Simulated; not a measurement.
# The cost of calculations on Zn16Sn17P32

The system is a supercell of composition Zn16Sn17P32 with a charge of +2 per cell. A run at the HSE06 level (65 atoms, 1×1×1 shifted k mesh) took 27 s, on one NVIDIA GB200 GPU and 8 threads of an Arm Neoverse V2. Every run below took under a minute.

Cell: 65 atoms, edges of 11.244, 11.244 and 11.281 Å, angles of 90°, 21.94 Å³ per atom. Single point with forces, populations and analysis of states, computed with an electronic-structure code. Settings: plane waves to 420 eV with PAW; a 1×1×1 shifted k mesh; no spin polarisation; symmetry off. HSE06 took 27 s on one NVIDIA GB200 GPU and 8 threads of an Arm Neoverse V2. Result: gap 1.76 eV, largest force 0.406 eV/Å.

Starting cell: 65 atoms, edges of 11.244, 11.244 and 11.281 Å, angles of 90°, 21.94 Å³ per atom. Its atoms' positions may differ from those above. Relaxation of the atoms, run with an electronic-structure code. Further output: populations. Settings: plane waves to 420 eV with PAW; a 1×1×1 shifted k mesh; no spin polarisation; symmetry off. PBEsol took 8.0 s on one NVIDIA GB200 GPU and 8 threads of an Arm Neoverse V2. Result: gap 1.23 eV.

The HSE06 run was launched with `dft run in.yaml --threads 8 --pin off --max-ram 118750MiB --runs-dir r --events-out ev --progress --plain --backend cuda --devices 0, --max-vram 170GiB`.

Times are wall-clock times, each measured once on a shared host, where other jobs can slow it. Other jobs may have used the GPU too. The times of the program are those of a development build of December 2026. Gaps lie between the cell's highest filled and lowest empty level on the k mesh. Results belong to these settings; their convergence is not shown here.
